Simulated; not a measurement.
# How long does CCSD(T) take for C2H3FN2?

C2H3FN2 (SMILES C=NC(=N)F) has 8 atoms, and is taken here as neutral and with spin multiplicity 1. A run at the CCSD(T)/def2-TZVPP level (197 basis functions) needed 96 s, on 2 threads of an Arm Neoverse V1.

Neighbour distances: C–F 1.34 Å, C–N 1.25 to 1.39 Å, N–H 1.02 Å, C–H 1.09 Å. Single points, computed with an electronic-structure code. Each run used 2 threads of an Arm Neoverse V1.

| Method | Basis | Energy (hartree) | Correlation energy (hartree) | HOMO–LUMO gap (eV) | Dipole (D) | Wall time | Notes |
| --- | --- | --- | --- | --- | --- | --- | --- |
| BLYP-D4 | def2-TZVPP (197 functions) | −287.39760 | – | 3.89 | – | 2.0 s |  |
| revPBE-D4 | def2-TZVPP (197 functions) | −287.37953 | – | 3.90 | – | 2.0 s |  |
| B97M-V | def2-TZVPP (197 functions) | −287.39281 | – | 4.72 | – | 8.5 s |  |
| r²SCAN-D4 | def2-TZVPP (197 functions) | −287.29991 | – | 4.38 | 3.05 | 4.6 s | also forces |
| HSE06-D4 | def2-TZVPP (197 functions) | −287.12063 | – | 5.73 | – | 3.1 s |  |
| LC-ωPBE | def2-TZVPP (197 functions) | −287.25850 | – | 11.73 | – | 2.5 s |  |
| PBE0-D4 | def2-TZVPP (197 functions) | −287.13435 | – | 6.53 | – | 2.8 s |  |
| B2PLYP | def2-TZVPP (197 functions) | −287.24241 | – | – | – | 6.0 s | 5 frozen orbitals |
| MP2 | def2-QZVPP (375 functions) | −286.94061 | −1.02558 | – | – | 27 s | 5 frozen orbitals |
| RPA@PBE | def2-TZVPP (197 functions) | −287.32508 | −1.48086 | – | – | 5.5 s | 5 frozen orbitals |
| CCSD(T) | def2-TZVPP (197 functions) | −286.91565 | −1.01320 | – | – | 96 s | 5 frozen orbitals |

With matching settings and hardware, B2PLYP/def2-TZVPP took about 2.9 times as long as BLYP-D4/def2-TZVPP, RPA@PBE/def2-TZVPP about 2.7 times and CCSD(T)/def2-TZVPP about 47 times. No ratio to BLYP-D4/def2-TZVPP is drawn for r²SCAN-D4/def2-TZVPP or MP2/def2-QZVPP, since the runs differ in settings.

The CCSD(T)/def2-TZVPP run was launched with `dft run in.yaml --threads 2 --pin off --events-out ev --progress --plain --max-ram 4352MiB`.

Each time is the wall time of a single run on a host shared with other jobs, which makes it rough. The times of the program are those of a development build of December 2026. Unless noted, its times include a search for a lower state from other starts. The results hold for the settings shown, and need not be converged.
